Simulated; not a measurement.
# What PBE and PBE0 cost for OsNO3

OsNO3 has 5 atoms, and is taken here as neutral and with spin multiplicity 2. A run at the PBE0-D4/def2-TZVPD level (200 basis functions) needed 11 s, on 2 threads of an Intel Xeon 6975P-C (Granite Rapids), building on an earlier run. Every run below took under five minutes.

Neighbour distances: Os–O 1.74 Å, Os–N 1.67 Å. Single points, run with an electronic-structure code. Settings: unrestricted; core potential. Hardware for each run: 2 threads of an Intel Xeon 6975P-C (Granite Rapids).

| Method | Basis | Energy (hartree) | Dipole (D) | Wall time | Notes |
| --- | --- | --- | --- | --- | --- |
| PBE-D4 | def2-TZVPD (200 functions) | −370.99787 | – | 7.0 s | no search from other starts; started from an earlier run |
| r²SCAN-D4 | def2-TZVPD (200 functions) | −371.11866 | – | 14 s | no search from other starts; started from an earlier run |
| HF | def2-TZVPD (200 functions) | −368.82851 | – | 1.9 min |  |
| B3LYP | def2-mTZVPP (132 functions) | −371.13438 | 0.92 | 10 s | no search from other starts; also forces |
| PBE0-D4 | def2-TZVPD (200 functions) | −370.84914 | – | 11 s | no search from other starts; started from an earlier run |

No ratio to PBE-D4/def2-TZVPD is drawn for r²SCAN-D4/def2-TZVPD, B3LYP/def2-mTZVPP or PBE0-D4/def2-TZVPD, because of different settings or a start from an earlier run. ⟨S²⟩ of the unrestricted determinant reaches 2.32, against 0.75 for a pure spin state.

The PBE0-D4/def2-TZVPD run was launched with `dft run in.yaml --threads 2 --pin off --events-out ev --progress --plain --max-ram 4352MiB`.

Times are wall-clock times, each measured once on a shared host, where other jobs can slow it. The program was a development build of December 2026, and later builds may differ in speed. Unless noted, its times include a search for a lower state from other starts. Results belong to these settings; their convergence is not shown here.
